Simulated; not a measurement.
The cost of calculations on SiPH3Se

SiPH3Se (SMILES [SiH3][Se+]=[P]) has 6 atoms, and is taken here with a charge of +1 and with spin multiplicity 2. A run at the r²SCAN-D4/def2-SVP level (83 basis functions) finished in 6.0 s, on 1 thread of an Arm Neoverse V1. Every run below took under ten seconds.

Neighbour distances: P–Se 2.06 Å, Si–Se 2.56 Å, Si–H 1.45 to 1.46 Å. Single points, run with an electronic-structure code. Settings: unrestricted. Hardware for each run: 1 thread of an Arm Neoverse V1.

Method     Basis                    Energy (hartree)  Wall time  Notes
r²SCAN-D4  def2-SVP (83 functions)  −3033.33778       6.0 s      no search from other starts
HF         STO-3G (39 functions)    −2997.65526       2.0 s

No ratio is drawn from the two times, since the runs differ in settings. ⟨S²⟩ of the unrestricted determinant reaches 1.30, against 0.75 for a pure spin state.

The r²SCAN-D4/def2-SVP run was launched with:
    dft run input.yaml --threads 1 --pin off --max-ram 2610MiB --events-out events.jsonl --progress --plain --runs-dir runs

Each time is the wall time of a single run on a shared host, where other jobs can slow it. The times of the program are those of a development build of December 2026. Unless noted, its times include a search for a lower state from other starts. The results hold for the settings shown, and need not be converged.
